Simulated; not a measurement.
# What PBE and HSE06 cost for Si30P

The system is a supercell of composition Si30P with a charge of −2 per cell. A run at the HSE06 level (31 atoms, 1×1×1 shifted k mesh) took 26 s, on one NVIDIA H100 GPU and 2 threads of an AMD EPYC 7R13 (Zen 3), building on an earlier run. Every run below took under a minute.

Cell: 31 atoms, edges of 9.474 Å, angles of 109.5°, 21.12 Å³ per atom. Single points with forces, computed with an electronic-structure code. Settings: a 1×1×1 shifted k mesh; spin-polarised; total moment held. Each one ran with one NVIDIA H100 GPU and 2 threads of an AMD EPYC 7R13 (Zen 3).
- PBE (plane waves to 550 eV with PAW (an earlier set)): 11 s; gap 0.17 eV, largest force 0.009 eV/Å, net moment 1.00 μB
- r²SCAN (plane waves to 500 eV with PAW (an earlier set)): 9.3 s; gap 0.33 eV, largest force 0.238 eV/Å, net moment 1.00 μB
- HSE06 (plane waves to 420 eV with PAW (an earlier set); started from an earlier run; also populations, field gradients and analysis of states): 26 s; largest force 0.182 eV/Å

No ratio to PBE is drawn for r²SCAN or HSE06, since the runs differ in settings. At one k point in this cell, the results of HSE06 may be off.

Each time is the wall time of a single run on a host shared with other jobs, which makes it rough. Other jobs may have used the GPU too. The program was a development build of December 2026, and later builds may differ in speed. With spin, its times can include a search for a lower state. Gaps lie between the cell's highest filled and lowest empty level on the k mesh. The 1×1×1 mesh is coarse, and a denser one would cost more. Results belong to these settings; their convergence is not shown here.
